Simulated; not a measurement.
# C34H20 at 9 levels of theory: results, times and hardware

C34H20 (SMILES c1ccc2cc3cc4cc5cc6cc7cc8ccccc8cc7cc6cc5cc4cc3cc2c1) has 54 atoms, and is taken here as neutral and with spin multiplicity 1. A run at the RPA@PBE/def2-SVP level (576 basis functions) finished in 16 s, on one NVIDIA H100 GPU and 4 threads of an AMD EPYC 7R13 (Zen 3), building on an earlier run.

Neighbour distances: C–C 1.38 to 1.47 Å, C–H 1.10 Å. Single points, computed with an electronic-structure code. Settings: no search from other starts. Each one ran with one NVIDIA H100 GPU and 4 threads of an AMD EPYC 7R13 (Zen 3).

| Method | Basis | Energy (hartree) | Correlation energy (hartree) | HOMO–LUMO gap (eV) | Wall time | Notes |
| --- | --- | --- | --- | --- | --- | --- |
| PBE-D4 | def2-TZVP (1174 functions) | −1306.57070 | – | 0.33 | 8.0 s | density fitting; started from an earlier run; also forces |
| r²SCAN-D4 | def2-TZVP (1174 functions) | −1307.43627 | – | 0.37 | 8.0 s | density fitting; started from an earlier run |
| HF | 6-31G (346 functions) | −1298.69984 | – | 4.73 | 3.7 s |  |
| B3LYP-D4 | 6-31G (346 functions) | −1307.54064 | – | 1.23 | 5.5 s |  |
| BHLYP-D4 | def2-TZVP (1174 functions) | −1307.41080 | – | 2.42 | 6.5 s | density fitting; started from an earlier run |
| PBE0-D4 | def2-TZVP (1174 functions) | −1306.65367 | – | 1.35 | 6.5 s | density fitting; started from an earlier run |
| MP2 | def2-SVP (576 functions) | −1302.60909 | −4.40915 | – | 11 s | 34 frozen orbitals; started from an earlier run |
| RPA@PBE | def2-SVP (576 functions) | −1304.69808 | −6.73033 | – | 16 s | 34 frozen orbitals; started from an earlier run |

No ratio to PBE-D4/def2-TZVP is drawn for the higher levels, since the runs differ in settings.

Another geometry was used too. Neighbour distances: C–C 1.23 to 1.68 Å, C–H 0.96 to 1.25 Å. The geometry need not be a minimum. Single point with forces, run with an electronic-structure code. Settings: def2-SVPD (840 functions); no search from other starts; density fitting. PBE-QIDH (34 frozen orbitals) took 23 s on one NVIDIA H100 GPU and 4 threads of an AMD EPYC 7R13 (Zen 3). Result: energy −1304.16139 hartree.

The RPA@PBE/def2-SVP run was launched with `dft run in.yaml --threads 4 --pin off --events-out ev --progress --plain --max-ram 46080MiB --backend cuda --devices 0, --max-vram 37GiB`.

Times are wall-clock times, each measured once on a host shared with other jobs, which makes it rough. Other jobs may have used the GPU too. The times of the program are those of a development build of December 2026. The results hold for the settings shown, and need not be converged.
